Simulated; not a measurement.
# What PBE and PBE0 cost for CH6BClFP

CH6BClFP has 11 atoms, and is taken here as neutral and with spin multiplicity 1. A geometry optimisation at the PBE0-D4/def2-SVP level (108 basis functions) needed 54 s, on 2 threads of an Arm Neoverse V2. Every run below took under a minute.

Neighbour distances at the start include: B–Cl 1.77 Å, B–F 1.33 Å, B–C 1.56 Å, P–H 1.42 Å. No bond of normal length joins CH3BClF and PH3, which come within 2.13 Å. Geometry optimisation, computed with an electronic-structure code. Settings: def2-SVP (108 functions). PBE0-D4 took 54 s on 2 threads of an Arm Neoverse V2. Result: energy −967.22599 hartree, dipole 1.86 D.

Neighbour distances at the start include: B–Cl 1.84 Å, B–F 1.34 Å, B–C 1.56 Å, P–H 1.43 to 1.45 Å. No bond of normal length joins CH3BClF and PH3, which come within 2.16 Å. Geometry optimisation, run with an electronic-structure code. Settings: cc-pVDZ (108 functions). PBE-D4 took 21 s on 4 threads of an Intel Xeon Platinum 8259CL (Cascade Lake). Result: energy −967.51915 hartree, dipole 2.10 D.

The PBE0-D4/def2-SVP run was launched with `dft run input.yaml --threads 2 --pin off --max-ram 3072MiB --backend cpu --events-out ev --progress --plain --runs-dir out`.

Times are wall-clock times, each measured once on a host shared with other jobs, which makes it rough. The program was a development build of December 2026, and later builds may differ in speed. Unless noted, its times include a search for a lower state from other starts. The results hold for the settings shown, and need not be converged.
